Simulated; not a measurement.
# What LDA and r²SCAN cost for Ta8CoO20

The system is a supercell of composition Ta8CoO20 with a charge of +2 per cell. A run at the r²SCAN level (29 atoms, 1×1×1 shifted k mesh) finished in 97 s, on 8 threads of an AMD EPYC 7R43 (Zen 3). Every run below took under five minutes.

Cell: 29 atoms, edges of 12.505, 6.727 and 13.272 Å, angles of 68.6°, 30.1° and 81.3°, 16.82 Å³ per atom. Single points with forces, computed with an electronic-structure code. Settings: a 1×1×1 shifted k mesh; spin-polarised; total moment held. Each one ran with 8 threads of an AMD EPYC 7R43 (Zen 3).

| Method | Basis | Gap (eV) | Largest force (eV/Å) | Net moment (μB) | Wall time |
| --- | --- | --- | --- | --- | --- |
| LDA | PAW (an earlier set), 420 eV | 0.05 | – | 1.00 | 12 s |
| PBEsol | PAW (an earlier set), 550 eV | 0.30 | 0.011 | 1.00 | 14 s |
| r²SCAN | PAW (an earlier set), 500 eV | 1.70 | – | 1.00 | 97 s |

No ratio to LDA is drawn for r²SCAN, since the runs differ in settings.

The r²SCAN run was launched with `dft run input.yaml --threads 8 --pin off --max-ram 19783MiB --backend cpu --events-out ev --progress --plain --runs-dir out`.

Times are wall-clock times, each measured once on a host shared with other jobs, which makes it rough. The times of the program are those of a development build of December 2026. With spin, its times can include a search for a lower state. Gaps lie between the cell's highest filled and lowest empty level on the k mesh. The 1×1×1 mesh is coarse, and a denser one would cost more. Some runs may not have reached the lowest state. Results belong to these settings; their convergence is not shown here.
